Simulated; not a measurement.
SiH3BrF2: results and run times by method

SiH3BrF2 has 7 atoms, and is taken here as neutral and with spin multiplicity 1. A run at the CCSD(T)/def2-TZVPP level (194 basis functions) took 83 s, on 4 threads of an Arm Neoverse V1. Every run below took under five minutes.

Neighbour distances: Si–F 1.59 Å, Br–H 1.42 Å, Si–H 1.47 Å. No bond of normal length joins SiH2F2 and HBr, which come within 2.49 Å. The geometry need not be a minimum. Single points, run with an electronic-structure code. Hardware for each run: 4 threads of an Arm Neoverse V1.

Method     Basis                       Energy (hartree)  Correlation energy (hartree)  HOMO–LUMO gap (eV)  Wall time  Notes
BLYP-D4    def2-TZVPP (194 functions)  −3065.38192       –                             –                   1.4 s
PBE-D4     def2-TZVPP (194 functions)  −3064.63606       –                             –                   1.4 s
B97M-V     def2-TZVPP (194 functions)  −3064.75902       –                             –                   5.5 s
r²SCAN-D4  def2-TZVPP (194 functions)  −3065.24578       –                             –                   2.9 s
HF         STO-3G (40 functions)       −3028.09779       –                             –                   0.10 s
B3LYP-D4   def2-TZVPP (194 functions)  −3065.43124       –                             –                   1.9 s
PBE0-D4    def2-TZVPP (194 functions)  −3064.75647       –                             8.73                2.4 s
ωB97M-V    def2-TZVPP (194 functions)  −3065.15005       –                             –                   7.0 s
B2PLYP     def2-TZVPP (194 functions)  −3064.76389       –                             –                   4.1 s      16 frozen orbitals
MP2        def2-QZVPP (363 functions)  −3063.57754       −1.29198                      –                   18 s       16 frozen orbitals
RPA@PBE    def2-TZVPP (194 functions)  −3063.57333       −1.41431                      –                   3.4 s      16 frozen orbitals
CCSD(T)    def2-TZVPP (194 functions)  −3063.18084       −0.96443                      –                   83 s       16 frozen orbitals

On like hardware and at like settings, B2PLYP/def2-TZVPP took about 2.9 times as long as PBE-D4/def2-TZVPP, RPA@PBE/def2-TZVPP about 2.4 times and CCSD(T)/def2-TZVPP about 59 times. No ratio to PBE-D4/def2-TZVPP is drawn for MP2/def2-QZVPP, since the runs differ in settings.

The CCSD(T)/def2-TZVPP run was launched with:
    dft run in.yaml --threads 4 --pin off --events-out ev --progress --plain --max-ram 9574MiB

Each time is the wall time of a single run on a host shared with other jobs, which makes it rough. The program was a development build of December 2026, and later builds may differ in speed. Unless noted, its times include a search for a lower state from other starts. Results belong to these settings; their convergence is not shown here.
